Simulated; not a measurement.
# Timings for AlSiPH6: HF and r²SCAN

AlSiPH6 has 9 atoms, and is taken here with a charge of +1 and with spin multiplicity 2. A run at the r²SCAN-D4/def2-SVP level (84 basis functions) finished in 2.6 s, on 2 threads of an Intel Xeon Platinum 8259CL (Cascade Lake).

Neighbour distances: Al–P 2.30 Å, Al–Si 2.40 Å, P–H 1.41 to 1.43 Å, Si–H 1.49 Å. No bond of normal length joins AlSiPH4, H and H, which come within 0.86 Å. Single points, computed with an electronic-structure code. Settings: unrestricted. Each run used 2 threads of an Intel Xeon Platinum 8259CL (Cascade Lake).

| Method | Basis | Energy (hartree) | Wall time | Notes |
| --- | --- | --- | --- | --- |
| r²SCAN-D4 | def2-SVP (84 functions) | −876.16440 | 2.6 s | no search from other starts |
| HF | STO-3G (33 functions) | −864.77447 | 0.26 s |  |

No ratio is drawn from the two times, since the runs differ in settings.

The r²SCAN-D4/def2-SVP run was launched with `dft run input.yaml --threads 2 --pin off --max-ram 4350MiB --events-out events.jsonl --progress --plain --runs-dir runs`.

Each time is the wall time of a single run on a host shared with other jobs, which makes it rough. The program was a development build of December 2026, and later builds may differ in speed. Unless noted, its times include a search for a lower state from other starts. The results hold for the settings shown, and need not be converged.
